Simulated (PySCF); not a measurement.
# The cost of calculations on C3H12NO3Y

C3H12NO3Y has 20 atoms, and is taken here as neutral and with spin multiplicity 1. A run at the ωB97X level (189 basis functions) needed 16 s in PySCF, on 4 threads of an Arm Neoverse V2, building on an earlier run. Every run below took under a minute.

Neighbour distances include: Y–O 2.05 Å, Y–N 2.49 Å, C–O 1.37 Å, N–H 1.02 Å. Single points with forces, run with PySCF 2.14.0. Settings: Y def2-SVP with ECP28, O def2-SVP, C def2-SVP, H def2-SVP, N def2-SVP (189 functions); density fitting; started from an earlier run. Each run used 4 threads of an Arm Neoverse V2.

| Method | Energy (hartree) | HOMO–LUMO gap (eV) | Dipole (D) | Wall time |
| --- | --- | --- | --- | --- |
| PBE | −439.70221 | 3.75 | 4.76 | 13 s |
| ωB97X | −440.08142 | 10.21 | 4.84 | 16 s |

No ratio is drawn from the two times, because of a start from an earlier run.

The ωB97X run was launched with `OMP_NUM_THREADS=4 python run.py`.

Each time is the wall time of a single run on a host shared with other jobs, which makes it rough. The results hold for the settings shown, and need not be converged.
